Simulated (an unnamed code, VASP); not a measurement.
# Timings for MnH2: r²SCAN

The system is a crystal of composition MnH2. A relaxation of cell and atoms at the r²SCAN level (3 atoms, 18×18×18 k mesh) needed 1.9 min in the unnamed code, on 1 thread of a virtual AMD Turin (Zen 5).

Starting cell: 3 atoms, space group I4/mmm, edges of 2.957 Å, angles of 115.8°, 115.8° and 97.4°, 6.42 Å³ per atom. Relaxation of cell and atoms, run with the unnamed code. Further output: populations. Settings: plane waves to 500 eV with PAW; an 18×18×18 k mesh; spin-polarised. r²SCAN took 1.9 min on 1 thread of a virtual AMD Turin (Zen 5). Result: relaxed volume 6.18 Å³/atom, no gap, net moment 2.99 μB.

Another cell: 3 atoms, edges of 2.931 Å, angles of 119.8°, 119.8° and 90.3°, 5.95 Å³ per atom. Single point with forces, stress and populations, computed with VASP 6.6.1. Settings: plane waves to 500 eV with PAW (H, Mn_pv); an 8×8×8 k mesh; spin-polarised; PBE. Result: no gap, pressure −0.1 GPa, net moment 2.49 μB.

A busy host probably lengthened the run of PBE.

The r²SCAN run was launched with `dft run input.yaml --threads 1 --pin off --max-ram 2560MiB --backend cpu --events-out ev --progress --plain --runs-dir out`.

Times are wall-clock times, each measured once on a shared host, where other jobs can slow it. The unnamed code was a development build of December 2026, and later builds may differ in speed. With spin, its times can include a search for a lower state. Some runs may not have reached the lowest state. The results hold for the settings shown, and need not be converged.
